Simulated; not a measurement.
# SiNH2Te at 6 levels of theory: results, times and hardware

SiNH2Te (SMILES [N-]1[SiH2][Te]1) has 5 atoms, and is taken here with a charge of −1 and with spin multiplicity 1. A run at the CCSD(T)/def2-TZVPPD level (178 basis functions) took 1.9 min, on 2 threads of an Arm Neoverse N1.

Neighbour distances: Si–Te 2.44 Å, N–Te 2.20 Å, Si–N 1.67 Å, Si–H 1.51 Å. Single points, computed with an electronic-structure code. Settings: def2-TZVPPD (178 functions); core potential. Hardware for each run: 2 threads of an Arm Neoverse N1.

| Method | Energy (hartree) | Correlation energy (hartree) | HOMO–LUMO gap (eV) | Wall time | Notes |
| --- | --- | --- | --- | --- | --- |
| PBE-D4 | −613.30695 | – | – | 4.6 s |  |
| r²SCAN-D4 | −613.56703 | – | – | 8.5 s |  |
| B3LYP-D4 | −613.63562 | – | – | 6.5 s |  |
| PBE0-D4 | −613.34341 | – | 3.12 | 4.9 s |  |
| ωB97M-V | −613.44459 | – | – | 20 s |  |
| CCSD(T) | −612.38531 | −0.82975 | – | 1.9 min | 10 frozen orbitals |

With matching settings and hardware, r²SCAN-D4 took about 1.8 times as long as PBE-D4, ωB97M-V about 4.3 times and CCSD(T) about 25 times.

The CCSD(T) run was launched with `dft run in.yaml --threads 2 --pin off --events-out ev --progress --plain --max-ram 4352MiB`.

Times are wall-clock times, each measured once on a shared host, where other jobs can slow it. The program was a development build of December 2026, and later builds may differ in speed. Unless noted, its times include a search for a lower state from other starts. Results belong to these settings; their convergence is not shown here.
